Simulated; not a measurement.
# SiN4H6: results and run times by method

SiN4H6 (SMILES N=[Si](N)NN) has 11 atoms, and is taken here as neutral and with spin multiplicity 1. A run at the r²SCAN-D4/def2-SVP level (104 basis functions) took 3.6 s, on 1 thread of an Arm Neoverse V2. Every run below took under ten seconds.

Neighbour distances: Si–N 1.62 to 1.71 Å, N–N 1.42 Å, N–H 1.01 to 1.02 Å. Single points, computed with an electronic-structure code. Hardware for each run: 1 thread of an Arm Neoverse V2.

| Method | Basis | Energy (hartree) | HOMO–LUMO gap (eV) | Wall time | Notes |
| --- | --- | --- | --- | --- | --- |
| r²SCAN-D4 | def2-SVP (104 functions) | −511.69322 | 5.23 | 3.6 s | no search from other starts |
| HF | STO-3G (35 functions) | −503.95710 | – | 0.24 s |  |

No cost ratio is given, since the runs differ in settings.

The r²SCAN-D4/def2-SVP run was launched with `dft run input.yaml --threads 1 --pin off --max-ram 2610MiB --events-out events.jsonl --progress --plain --runs-dir runs`.

Each time is the wall time of a single run on a host shared with other jobs, which makes it rough. The times of the program are those of a development build of December 2026. Unless noted, its times include a search for a lower state from other starts. Results belong to these settings; their convergence is not shown here.
